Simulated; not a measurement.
CaMgO2: results and run times by method

The system is a periodic cell of composition CaMgO2. A run at the HSE06 level (64 atoms, 1×1×1 shifted k mesh) finished in 18 s, on one NVIDIA H100 GPU and 4 threads of an AMD EPYC 7R13 (Zen 3). Every run below took under a minute.

Cell: 64 atoms, space group P4_2/mmc, edges of 9.070 Å, angles of 90°, 11.66 Å³ per atom. Single point with forces, populations, fields on a grid and analysis of states, run with an electronic-structure code. Settings: plane waves to 420 eV with PAW; a 1×1×1 shifted k mesh; no spin polarisation; symmetry off. HSE06 took 18 s on one NVIDIA H100 GPU and 4 threads of an AMD EPYC 7R13 (Zen 3). Result: gap 6.40 eV, largest force 0.096 eV/Å.

Starting cell: 64 atoms, edges of 8.982 Å, angles of 90°, 11.32 Å³ per atom. Relaxation of the atoms and part of the cell, computed with an electronic-structure code. Further output: populations and fields on a grid. Settings: plane waves to 420 eV with PAW; a 1×1×1 shifted k mesh; no spin polarisation; symmetry off. PBEsol took 8.1 s on one NVIDIA H100 GPU and 4 threads of an AMD EPYC 7R13 (Zen 3). Result: relaxed volume 11.66 Å³/atom, gap 4.65 eV.

The HSE06 run was launched with:
    dft run in.yaml --threads 4 --pin off --max-ram 42750MiB --runs-dir r --events-out ev --progress --plain --backend cuda --devices 0, --max-vram 37GiB

Times are wall-clock times, each measured once on a shared host, where other jobs can slow it. Other jobs may have used the GPU too. The program was a development build of December 2026, and later builds may differ in speed. Gaps are read on the k mesh, which can miss the band edges. The 1×1×1 mesh is coarse, and a denser one would cost more. Results belong to these settings; their convergence is not shown here.
